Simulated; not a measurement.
# The cost of calculations on CuHg2AlN2

The system is a crystal of composition CuHg2AlN2. A run at the r²SCAN level (6 atoms, 8×8×4 k mesh) needed 79 s, on 1 thread of an Arm Neoverse N1. Every run below took under five minutes.

Cell: 6 atoms, space group P-4m2, edges of 3.776, 3.776 and 7.236 Å, angles of 90°, 17.19 Å³ per atom. Single points with forces and stress, computed with an electronic-structure code. Settings: an 8×8×4 k mesh; no spin polarisation. Each run used 1 thread of an Arm Neoverse N1.

| Method | Basis | Gap (eV) | Pressure (GPa) | Largest force (eV/Å) | Wall time | Notes |
| --- | --- | --- | --- | --- | --- | --- |
| PBE | PAW, 420 eV | none | 0.0 | 0.000 | 4.3 min | also bands on a path, DOS, Bader charges, populations and fields on a grid |
| r²SCAN | PAW, 500 eV | none | −3.1 | 0.163 | 79 s |  |

No ratio is drawn from the two times, since the runs differ in settings.

The r²SCAN run was launched with `dft run input.yaml --threads 1 --pin off --max-ram 2560MiB --backend cpu --events-out ev --progress --plain --runs-dir out`.

Each time is the wall time of a single run on a host shared with other jobs, which makes it rough. The times of the program are those of a development build of December 2026. Results belong to these settings; their convergence is not shown here.
